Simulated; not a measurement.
# What PBE and PBE0 cost for CH3LiNTe

CH3LiNTe has 7 atoms, and is taken here with a charge of +1 and with spin multiplicity 1. A geometry optimisation at the PBE0-D4/def2-TZVP level (144 basis functions) finished in 30 s, on 2 threads of an Arm Neoverse V2. Every run below took under a minute.

Neighbour distances at the start include: N–Te 2.00 Å, C–Te 1.95 Å, Li–Te 3.04 Å, Li–C 1.93 Å. Geometry optimisations, computed with an electronic-structure code. Settings: core potential.
- PBE (def2-SVP, 78 functions): 24 s on 1 thread of an Intel Xeon Platinum 8375C (Ice Lake); energy −369.69014 hartree
- PBE0-D4 (def2-TZVP, 144 functions): 30 s on 2 threads of an Arm Neoverse V2; energy −369.84593 hartree

No cost ratio is given, since the runs differ in hardware and settings.

The PBE0-D4/def2-TZVP run was launched with `dft run in.yaml --threads 2 --pin off --events-out ev --progress --plain --max-ram 4352MiB`.

Each time is the wall time of a single run on a host shared with other jobs, which makes it rough. The times of the program are those of a development build of December 2026. Unless noted, its times include a search for a lower state from other starts. Results belong to these settings; their convergence is not shown here.
